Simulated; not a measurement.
# Timings for EuPtGe: PBE and r²SCAN

The system is a crystal of composition EuPtGe. A relaxation of cell and atoms at the r²SCAN level (12 atoms, 6×6×6 k mesh) took 7.5 min, on 8 threads of an Arm Neoverse V2. Every run below took under ten minutes.

Starting cell: 12 atoms, space group P2_13, edges of 6.568 Å, angles of 90°, 23.61 Å³ per atom. Relaxations of cell and atoms, computed with an electronic-structure code. Further output: populations. Settings: a 6×6×6 k mesh; spin-polarised.

| Method | Basis | Relaxed volume (Å³/atom) | Gap (eV) | Net moment (μB) | Wall time | Hardware |
| --- | --- | --- | --- | --- | --- | --- |
| PBE | PAW, 420 eV | 23.63 | none | 27.74 | 5.3 min | 8 threads, Arm Neoverse V1 |
| r²SCAN | PAW, 500 eV | 23.24 | none | 27.89 | 7.5 min | 8 threads, Arm Neoverse V2 |

No cost ratio is given, since the runs differ in hardware and settings.

The r²SCAN run was launched with `dft run input.yaml --threads 8 --pin off --max-ram 14336MiB --backend cpu --events-out ev --progress --plain --runs-dir out`.

Each time is the wall time of a single run on a host shared with other jobs, which makes it rough. The program was a development build of December 2026, and later builds may differ in speed. Some runs may not have reached the lowest state. Results belong to these settings; their convergence is not shown here.
